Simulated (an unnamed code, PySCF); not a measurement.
How long does CCSD(T) take for C6H7Br?

C6H7Br (SMILES BrC1C=CC=CC1) has 14 atoms, and is taken here as neutral and with spin multiplicity 1. A run at the CCSD(T)/def2-SVP level (151 basis functions) needed 89 s in the unnamed code, on 2 threads of an Arm Neoverse V2.

Neighbour distances: C–Br 2.05 Å, C–C 1.36 to 1.52 Å, C–H 1.10 to 1.12 Å. Single points, computed with the unnamed code. Hardware for each run: 2 threads of an Arm Neoverse V2.

Method   Basis                       Energy (hartree)  Correlation energy (hartree)  Wall time  Notes
MP2      def2-TZVPP (332 functions)  −2804.99588       −1.24848                      25 s       15 frozen orbitals
CCSD(T)  def2-SVP (151 functions)    −2804.30655       −1.12543                      89 s       15 frozen orbitals

No cost ratio is given, since the runs differ in settings.

Another geometry was used too. Neighbour distances: C–Br 2.03 Å, C–C 1.33 to 1.52 Å, C–H 1.08 to 1.10 Å. TDDFT calculation with polarisability and fields on a grid, run with PySCF 2.14.0 (with in-house routines). Settings: def2-SVPD (217 functions); density fitting; PBE0 (6 singlets and 2 triplets). Result: lowest singlet excitation 4.44 eV, HOMO–LUMO gap 5.13 eV.

Neighbour distances: C–Br 2.03 Å, C–C 1.33 to 1.52 Å, C–H 1.08 to 1.10 Å. Single point, run with the unnamed code. Settings: def2-SVP (151 functions); no search from other starts. r²SCAN-D4 took 4.2 s on 2 threads of an Arm Neoverse V2. Result: energy −2806.35003 hartree, HOMO–LUMO gap 3.60 eV.

The CCSD(T)/def2-SVP run was launched with:
    dft run input.yaml --threads 2 --pin off --max-ram 5220MiB --events-out events.jsonl --progress --plain --runs-dir runs

Times are wall-clock times, each measured once on a host shared with other jobs, which makes it rough. The unnamed code was a development build of December 2026, and later builds may differ in speed. Unless noted, its times include a search for a lower state from other starts. The results hold for the settings shown, and need not be converged.
